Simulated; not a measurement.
# How long does CCSD(T) take for CH4B2O?

CH4B2O has 8 atoms, and is taken here as neutral and with spin multiplicity 1. A run at the CCSD(T)/def2-TZVPP level (180 basis functions) took 16 s, on 2 threads of an Intel Xeon 6975P-C (Granite Rapids).

Neighbour distances: B–O 1.22 to 1.51 Å, B–C 1.47 Å, C–H 1.09 Å, B–H 1.20 to 1.22 Å. Single points, run with an electronic-structure code. Settings: def2-TZVPP (180 functions). Hardware for each run: 2 threads of an Intel Xeon 6975P-C (Granite Rapids).

| Method | Energy (hartree) | Correlation energy (hartree) | HOMO–LUMO gap (eV) | Wall time | Notes |
| --- | --- | --- | --- | --- | --- |
| PBE-D4 | −165.14447 | – | – | 1.6 s |  |
| r²SCAN-D4 | −165.25910 | – | – | 2.5 s |  |
| B3LYP-D4 | −165.38054 | – | – | 1.2 s |  |
| PBE0-D4 | −165.14462 | – | 2.31 | 1.1 s |  |
| ωB97M-V | −165.27524 | – | – | 3.8 s |  |
| CCSD(T) | −164.98833 | −0.64062 | – | 16 s | 4 frozen orbitals |

At the same numerical settings on the same kind of machine, r²SCAN-D4 took about 1.6 times as long as PBE-D4, ωB97M-V about 2.5 times and CCSD(T) about 10 times.

The CCSD(T) run was launched with `dft run in.yaml --threads 2 --pin off --events-out ev --progress --plain --max-ram 4352MiB`.

Each time is the wall time of a single run on a shared host, where other jobs can slow it. The program was a development build of December 2026, and later builds may differ in speed. Unless noted, its times include a search for a lower state from other starts. Results belong to these settings; their convergence is not shown here.
